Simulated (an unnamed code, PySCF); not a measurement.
# The cost of calculations on PbI2

PbI2 has 3 atoms, and is taken here as neutral and with spin multiplicity 1. A run at the CCSD(T)/def2-TZVPP level (150 basis functions) took 21 s in the unnamed code, on 4 threads of an Arm Neoverse V1, building on an earlier run.

Neighbour distances: Pb–I 2.83 Å. Single points, run with the unnamed code. Settings: no search from other starts; core potential; started from an earlier run. Hardware for each run: 4 threads of an Arm Neoverse V1.

| Method | Basis | Energy (hartree) | Correlation energy (hartree) | HOMO–LUMO gap (eV) | Wall time | Notes |
| --- | --- | --- | --- | --- | --- | --- |
| PBE-D4 | def2-TZVP (150 functions) | −788.43306 | – | 2.29 | 1.3 s |  |
| B97M-V | def2-TZVP (150 functions) | −788.38249 | – | 2.57 | 6.0 s |  |
| r²SCAN-D4 | def2-TZVP (150 functions) | −788.74258 | – | 2.63 | 3.2 s |  |
| LC-ωPBE | def2-TZVP (150 functions) | −788.50327 | – | 8.11 | 1.8 s |  |
| r²SCAN0-D4 | def2-TZVP (150 functions) | −788.63156 | – | 4.15 | 4.0 s |  |
| ωB97M-V | def2-TZVP (150 functions) | −788.30432 | – | 7.51 | 6.5 s |  |
| PBE-QIDH | def2-TZVP (150 functions) | −787.91190 | – | – | 4.2 s | 12 frozen orbitals |
| MP2 | def2-TZVP (150 functions) | −786.66459 | −1.37825 | – | 2.3 s | 12 frozen orbitals |
| RPA@PBE | def2-TZVP (150 functions) | −786.94241 | −1.69882 | – | 4.2 s | 12 frozen orbitals |
| CCSD(T) | def2-TZVPP (150 functions) | −786.60402 | −1.31769 | – | 21 s | 12 frozen orbitals |

No ratio to PBE-D4/def2-TZVP is drawn for the higher levels, because of different settings or a start from an earlier run.

Another geometry was used too. Neighbour distances: Pb–I 2.85 Å. Single points with forces, computed with PySCF 2.14.0. Settings: Pb def2-SVP with ECP60, I def2-SVP with ECP28 (78 functions); density fitting; started from an earlier run. Each run used 2 threads of an Intel Xeon at 2.5 GHz (Skylake/Cascade Lake).

| Method | Energy (hartree) | HOMO–LUMO gap (eV) | Dipole (D) |
| --- | --- | --- | --- |
| PBE | −788.40079 | 2.23 | 3.51 |
| HF | −785.26161 | 8.43 | 4.78 |
| PBE0 | −788.41919 | 3.85 | 3.98 |

No ratio to PBE is drawn for PBE0, because of a start from an earlier run.

The CCSD(T)/def2-TZVPP run was launched with `dft run in.yaml --threads 4 --pin off --events-out ev --progress --plain --max-ram 3916MiB`.

Times are wall-clock times, each measured once on a host shared with other jobs, which makes it rough. The unnamed code was a development build of December 2026, and later builds may differ in speed. Results belong to these settings; their convergence is not shown here.
